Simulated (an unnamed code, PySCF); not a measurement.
# C2H7NSSi2: results and run times by method

C2H7NSSi2 (SMILES N#CC[SiH2]S[SiH3]) has 13 atoms, and is taken here as neutral and with spin multiplicity 1.

Neighbour distances include: Si–S 2.15 to 2.16 Å, Si–C 1.90 Å, C–N 1.16 Å, C–C 1.45 Å. NMR calculations, run with PySCF 2.14.0 (with in-house routines). Settings: pcSseg-1 (158 functions); density fitting. Each run used 1 thread of an Arm Neoverse V1.

| Method | Mean C shielding (ppm) | Mean H shielding (ppm) | HOMO–LUMO gap (eV) | Wall time |
| --- | --- | --- | --- | --- |
| BP86 | 121.0 | 27.24 | 5.35 | 25 s |
| PBE | 121.3 | 27.17 | 5.33 | 23 s |
| B3LYP | 119.3 | 27.54 | 6.95 | 18 s |
| LC-ωPBE | 125.7 | 27.58 | 12.18 | 33 s |
| PBE0 | 123.7 | 27.35 | 7.36 | 21 s |

On like hardware and at like settings, PBE0 took about 0.85 times as long as BP86. A ratio under one can come from fewer iterations or a quieter host.

Another geometry was used too. Neighbour distances include: Si–S 2.14 to 2.18 Å, Si–C 1.91 Å, C–N 1.16 Å, C–C 1.45 Å. Single points, run with the unnamed code. Each one ran with 4 threads of an Arm Neoverse V1.

| Method | Basis | Energy (hartree) | Correlation energy (hartree) | Notes |
| --- | --- | --- | --- | --- |
| MP2 | def2-TZVPP (317 functions) | −1110.72738 | −0.93432 | 18 frozen orbitals |
| CCSD(T) | def2-SVP (131 functions) | −1110.13649 | −0.84141 | 18 frozen orbitals |

Another geometry was used too. Neighbour distances include: Si–S 2.14 to 2.16 Å, Si–C 1.92 Å, C–N 1.14 Å, C–C 1.43 Å. Single point, run with the unnamed code. Settings: def2-SVP (131 functions); no search from other starts; r²SCAN-D4. Result: energy −1111.81710 hartree.

The CCSD(T)/def2-SVP run was launched with `dft run input.yaml --threads 4 --pin off --max-ram 7830MiB --events-out events.jsonl --progress --plain --runs-dir runs`.

Each time is the wall time of a single run on a shared host, where other jobs can slow it. Results belong to these settings; their convergence is not shown here.
